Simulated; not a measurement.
# How long does MP2 take for C4H16N4Ti?

C4H16N4Ti has 25 atoms, and is taken here as neutral and with spin multiplicity 1. A run at the MP2/def2-SVP level (223 basis functions) finished in 6.0 s, on 4 threads of an Arm Neoverse V2, building on an earlier run. Every run below took under a minute.

Neighbour distances include: Ti–N 1.90 to 1.91 Å, Ti–C 2.81 to 2.82 Å, C–N 1.44 to 1.45 Å, N–H 1.03 Å. Single points, run with an electronic-structure code. Settings: no search from other starts. Each run used 4 threads of an Arm Neoverse V2.

| Method | Basis | Energy (hartree) | Correlation energy (hartree) | HOMO–LUMO gap (eV) | Wall time | Notes |
| --- | --- | --- | --- | --- | --- | --- |
| PBE-D4 | def2-SVP (223 functions) | −1229.56854 | – | 3.32 | 4.5 s | started from an earlier run |
| r²SCAN-D4 | def2-TZVP (389 functions) | −1230.54720 | – | 3.61 | 16 s | started from an earlier run |
| HF | 6-31G (131 functions) | −1226.83892 | – | 11.58 | 1.9 s |  |
| B3LYP-D4 | 6-31G (131 functions) | −1230.53830 | – | 5.06 | 4.1 s |  |
| PBE0-D4 | def2-SVP (223 functions) | −1229.61000 | – | 5.53 | 7.5 s | started from an earlier run |
| ωB97M-V | def2-TZVP (389 functions) | −1230.52414 | – | 9.73 | 38 s | started from an earlier run |
| MP2 | def2-SVP (223 functions) | −1228.25468 | −1.59921 | – | 6.0 s | 13 frozen orbitals; started from an earlier run |

With matching settings and hardware, B3LYP-D4/6-31G took about 2.1 times as long as HF/6-31G. No ratio to HF/6-31G is drawn for PBE0-D4/def2-SVP, ωB97M-V/def2-TZVP or MP2/def2-SVP, since the runs differ in settings.

The MP2/def2-SVP run was launched with `dft run in.yaml --threads 4 --pin off --events-out ev --progress --plain --max-ram 6963MiB`.

Each time is the wall time of a single run on a shared host, where other jobs can slow it. The program was a development build of December 2026, and later builds may differ in speed. Results belong to these settings; their convergence is not shown here.
